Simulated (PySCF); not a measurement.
What ωB97X-D and PBE0 cost for C3H6BClO2

C3H6BClO2 (SMILES ClC1COBOC1) has 13 atoms, and is taken here as neutral and with spin multiplicity 1. A TDDFT calculation at the PBE0/def2-SVPD level (201 basis functions) needed 31 s in PySCF, on 1 thread of an Intel Xeon Platinum 8488C (Sapphire Rapids). Every run below took under a minute.

Neighbour distances include: C–Cl 1.78 Å, C–O 1.41 Å, B–O 1.35 Å, C–C 1.53 Å. TDDFT calculations with polarisability, computed with PySCF 2.14.0 (with in-house routines). Settings: density fitting.

Method   Basis                          Lowest singlet excitation (eV)  HOMO–LUMO gap (eV)  Wall time  Hardware                                               Notes
PBE0     def2-SVPD (201 functions)      7.18                            8.64                31 s       1 thread, Intel Xeon Platinum 8488C (Sapphire Rapids)  6 singlets and 2 triplets
ωB97X-D  6-311+G(2d,p) (233 functions)  7.34                            11.95               51 s       1 thread, Arm Neoverse V2                              1 singlet and 5 triplets

No ratio is drawn from the two times, since the runs differ in hardware and settings.

Times are wall-clock times, each measured once on a host shared with other jobs, which makes it rough. Results belong to these settings; their convergence is not shown here.
